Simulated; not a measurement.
# Timings for C3H6FNO: PBE, CCSD(T) and more

C3H6FNO (SMILES NCC(O)=CF) has 12 atoms, and is taken here as neutral and with spin multiplicity 1. A run at the CCSD(T)/def2-TZVPP level (270 basis functions) took 4.6 min, on 4 threads of an Arm Neoverse V2.

Neighbour distances include: C–F 1.35 Å, C–O 1.35 Å, C–N 1.46 Å, C–C 1.33 to 1.50 Å. Single points, run with an electronic-structure code. Each one ran with 4 threads of an Arm Neoverse V2.

| Method | Basis | Energy (hartree) | Correlation energy (hartree) | HOMO–LUMO gap (eV) | Dipole (D) | Wall time | Notes |
| --- | --- | --- | --- | --- | --- | --- | --- |
| PBE-D4 | def2-TZVPP (270 functions) | −347.47924 | – | 4.46 | 3.07 | 3.0 s | also forces |
| r²SCAN-D4 | def2-TZVPP (270 functions) | −347.68410 | – | 5.13 | 3.11 | 4.6 s | also forces |
| B3LYP-D4 | def2-TZVPP (270 functions) | −347.87916 | – | 6.07 | 3.10 | 4.3 s | also forces |
| PBE0-D4 | def2-TZVPP (270 functions) | −347.48988 | – | 6.61 | – | 2.7 s |  |
| ωB97X-V | def2-TZVPP (270 functions) | −347.75073 | – | 10.89 | – | 7.0 s |  |
| B2PLYP | def2-TZVPP (270 functions) | −347.60947 | – | – | – | 5.5 s | 6 frozen orbitals |
| MP2 | def2-QZVPP (522 functions) | −347.24941 | −1.28083 | – | – | 25 s | 6 frozen orbitals |
| CCSD(T) | def2-TZVPP (270 functions) | −347.22093 | −1.26797 | – | – | 4.6 min | 6 frozen orbitals |

At the same numerical settings on the same kind of machine, r²SCAN-D4/def2-TZVPP took about 1.5 times as long as PBE-D4/def2-TZVPP, and B3LYP-D4/def2-TZVPP about 1.4 times. No ratio to PBE-D4/def2-TZVPP is drawn for the other higher levels, since the runs differ in settings.

The CCSD(T)/def2-TZVPP run was launched with `dft run in.yaml --threads 4 --pin off --events-out ev --progress --plain --max-ram 10444MiB`.

Times are wall-clock times, each measured once on a shared host, where other jobs can slow it. The times of the program are those of a development build of December 2026. Unless noted, its times include a search for a lower state from other starts. Results belong to these settings; their convergence is not shown here.
